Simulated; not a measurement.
# What PBEsol and r²SCAN cost for ScCl3

The system is a crystal of composition ScCl3. A relaxation of cell and atoms at the r²SCAN+rVV10 level (8 atoms, 6×6×8 k mesh) finished in 2.0 min, on 4 threads of an Arm Neoverse V1.

Starting cell: 8 atoms, space group P6_3/mmc, edges of 9.749, 9.749 and 3.304 Å, angles of 90°, 90° and 120°, 33.99 Å³ per atom. Relaxation of cell and atoms, computed with an electronic-structure code. Settings: plane waves to 500 eV with PAW; a 6×6×8 k mesh; no spin polarisation. r²SCAN+rVV10 took 2.0 min on 4 threads of an Arm Neoverse V1. Result: relaxed volume 29.22 Å³/atom, gap 3.04 eV.

Starting cell: 8 atoms, edges of 9.602, 9.913 and 3.301 Å, angles of 90.7°, 89.7° and 120.5°, 33.85 Å³ per atom. Relaxation of cell and atoms, run with an electronic-structure code. Settings: plane waves to 420 eV with PAW; a 3×3×6 k mesh; no spin polarisation. PBEsol took 2.8 min on 4 threads of an Arm Neoverse V1. Result: relaxed volume 27.80 Å³/atom, gap 3.10 eV.

The r²SCAN+rVV10 run was launched with `dft run input.yaml --threads 4 --pin off --max-ram 4608MiB --backend cpu --events-out ev --progress --plain --runs-dir out`.

Times are wall-clock times, each measured once on a host shared with other jobs, which makes it rough. The times of the program are those of a development build of December 2026. Gaps are read on the k mesh, which can miss the band edges. Results belong to these settings; their convergence is not shown here.
